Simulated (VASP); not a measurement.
# What RPBE and r²SCAN cost for NaP3

The system is a crystal of composition NaP3. A run at the r²SCAN level (8 atoms, 5×5×5 k mesh) finished in 11 min in VASP, with 1 MPI rank on an AMD EPYC (Zen 5).

Cell: 8 atoms, space group C2/m, edges of 5.634, 5.634 and 5.463 Å, angles of 71.8°, 71.8° and 76.8°, 19.36 Å³ per atom. Single points with forces and stress, computed with VASP 6.6.1. Settings: no spin polarisation.

| Method | Basis | k mesh | Gap (eV) | Pressure (GPa) | Largest force (eV/Å) | Wall time | Hardware |
| --- | --- | --- | --- | --- | --- | --- | --- |
| RPBE | PAW (Na_pv, P), 500 eV | 4×4×4 | none | 7.5 | 1.142 | 99 s | 1 MPI rank, Intel Xeon |
| r²SCAN | PAW (Na_pv, P), 550 eV | 5×5×5 | none | 4.4 | 0.948 | 11 min | 1 MPI rank, AMD EPYC (Zen 5) |

No cost ratio is given, since the runs differ in hardware and settings. The forces show that the atoms are well away from equilibrium. The time of r²SCAN includes a first step with PBE, which took 2.1 min.

Each step of the r²SCAN run was launched with `mpirun -np 1 vasp_std > vasp.out`.

Times are wall-clock times, each measured once on a host shared with other jobs, which makes it rough. Results belong to these settings; their convergence is not shown here.
